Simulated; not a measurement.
# CHBrIN at 2 levels of theory: results, times and hardware

CHBrIN (SMILES N=C(Br)I) has 5 atoms, and is taken here as neutral and with spin multiplicity 3, which need not be its ground state. A run at the MP2/def2-TZVPD level (199 basis functions) finished in 72 s, on 2 threads of an Intel Xeon Platinum 8488C (Sapphire Rapids). Every run below took under five minutes.

Neighbour distances: C–I 2.12 Å, C–Br 1.89 Å, C–N 1.24 Å, N–H 1.02 Å. Single point with forces, run with an electronic-structure code. Settings: def2-TZVPD (199 functions); unrestricted; core potential. MP2 (15 frozen orbitals) took 72 s on 2 threads of an Intel Xeon Platinum 8488C (Sapphire Rapids). Result: energy −2962.95469 hartree, correlation energy −1.10831 hartree.

Another geometry was used too. Neighbour distances: C–I 2.66 Å, C–Br 2.36 Å, C–N 1.55 Å, N–H 1.27 Å. The geometry need not be a minimum. Single point with forces, computed with an electronic-structure code. Settings: x2c-TZVPPall (184 functions); unrestricted. ωB97 took 2.6 min on 2 threads of an Intel Xeon Platinum 8488C (Sapphire Rapids). Result: energy −9816.19138 hartree, dipole 4.37 D.

The MP2/def2-TZVPD run was launched with `dft run in.yaml --threads 2 --pin off --events-out ev --progress --plain --max-ram 4352MiB`.

Each time is the wall time of a single run on a host shared with other jobs, which makes it rough. The times of the program are those of a development build of December 2026. Unless noted, its times include a search for a lower state from other starts. Results belong to these settings; their convergence is not shown here.
